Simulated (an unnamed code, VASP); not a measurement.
# ZrH at 2 levels of theory: results, times and hardware

The system is a crystal of composition ZrH. A run at the r²SCAN level (4 atoms, 11×11×7 k mesh) finished in 4.0 min in VASP, with 1 MPI rank on an Intel Xeon 6975P-C (Granite Rapids).

Starting cell: 2 atoms, space group F-43m, edges of 3.210 Å, angles of 60°, 11.70 Å³ per atom. Relaxation of cell and atoms, computed with the unnamed code. Settings: plane waves to 420 eV with PAW; a 7×7×7 k mesh; no spin polarisation; PBE, on 1 thread of an Intel Xeon Platinum 8259CL (Cascade Lake). Result: relaxed volume 13.49 Å³/atom, no gap.

Another cell: 4 atoms, edges of 3.239, 3.239 and 5.001 Å, angles of 90°, 90° and 90.8°, 13.12 Å³ per atom. Single point with forces and stress, run with VASP 6.6.1. Settings: plane waves to 520 eV with PAW (H, Zr_sv); an 11×11×7 k mesh; no spin polarisation. r²SCAN took 4.0 min with 1 MPI rank on an Intel Xeon 6975P-C (Granite Rapids). Result: no gap, pressure −0.1 GPa.

The r²SCAN run was launched with `mpirun -np 1 vasp_std > vasp.out`.

Times are wall-clock times, each measured once on a host shared with other jobs, which makes it rough. The unnamed code was a development build of December 2026. The results hold for the settings shown, and need not be converged.
